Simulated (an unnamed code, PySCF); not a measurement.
# How long does PBE0 take for C2H8GeOSi2?

C2H8GeOSi2 (SMILES [SiH3]C#C[SiH2][O][GeH3]) has 14 atoms, and is taken here as neutral and with spin multiplicity 1. An NMR calculation at the PBE0/pcSseg-1 level (180 basis functions) took 63 s in PySCF, on 1 thread of an Arm Neoverse N1.

Neighbour distances include: Ge–O 1.73 Å, Si–O 1.63 Å, Si–C 1.85 Å, C–C 1.21 Å. Single points, run with the unnamed code. Each run used 4 threads of an Arm Neoverse V1.
- r²SCAN-D4 (def2-SVP, 150 functions; no search from other starts): energy −2811.51986 hartree
- HF (STO-3G, 59 functions): energy −2776.27448 hartree

Another geometry was used too. Neighbour distances include: Ge–O 1.72 Å, Si–O 1.63 Å, Si–C 1.85 Å, C–C 1.21 Å. NMR calculation with field gradients and fields on a grid, computed with PySCF 2.14.0 (with in-house routines). Settings: pcSseg-1 (180 functions); density fitting. PBE0 took 63 s on 1 thread of an Arm Neoverse N1. Result: mean C shielding 71.4 ppm, mean H shielding 26.90 ppm, HOMO–LUMO gap 7.30 eV.

The r²SCAN-D4/def2-SVP run was launched with `dft run input.yaml --threads 4 --pin off --max-ram 7830MiB --events-out events.jsonl --progress --plain --runs-dir runs`.

Each time is the wall time of a single run on a host shared with other jobs, which makes it rough. Results belong to these settings; their convergence is not shown here.
